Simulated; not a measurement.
# The cost of calculations on In5H9O12

In5H9O12 has 26 atoms, and is taken here as neutral and with spin multiplicity 1. A run at the RPA@PBE/def2-SVP level (343 basis functions) finished in 5.5 s, on one NVIDIA H100 GPU and 2 threads of an AMD EPYC 7R13 (Zen 3), building on an earlier run.

Neighbour distances: In–In 3.26 to 3.53 Å, In–O 2.00 to 2.55 Å, O–O 1.48 Å, O–H 0.98 to 1.01 Å. Single points, computed with an electronic-structure code. Settings: no search from other starts; core potential; started from an earlier run. Hardware for each run: one NVIDIA H100 GPU and 2 threads of an AMD EPYC 7R13 (Zen 3).

| Method | Basis | Energy (hartree) | Correlation energy (hartree) | HOMO–LUMO gap (eV) | Dipole (D) | Wall time | Notes |
| --- | --- | --- | --- | --- | --- | --- | --- |
| PBE-D4 | def2-SVP (343 functions) | −1857.49086 | – | 2.51 | – | 2.7 s |  |
| r²SCAN-D4 | def2-TZVP (676 functions) | −1859.48132 | – | 2.84 | 4.92 | 7.5 s | density fitting; also forces |
| PBE0-D4 | def2-SVP (343 functions) | −1857.42809 | – | 4.30 | – | 3.9 s |  |
| MP2 | def2-SVP (343 functions) | −1851.91258 | −2.77146 | – | – | 3.5 s | 32 frozen orbitals |
| RPA@PBE | def2-SVP (343 functions) | −1853.02706 | −4.18752 | – | – | 5.5 s | 32 frozen orbitals |

No ratio to PBE-D4/def2-SVP is drawn for the higher levels, because of different settings or a start from an earlier run.

The RPA@PBE/def2-SVP run was launched with `dft run in.yaml --threads 2 --pin off --events-out ev --progress --plain --max-ram 22528MiB --backend cuda --devices 0, --max-vram 18GiB`.

Each time is the wall time of a single run on a host shared with other jobs, which makes it rough. Other jobs may have used the GPU too. The times of the program are those of a development build of December 2026. Results belong to these settings; their convergence is not shown here.
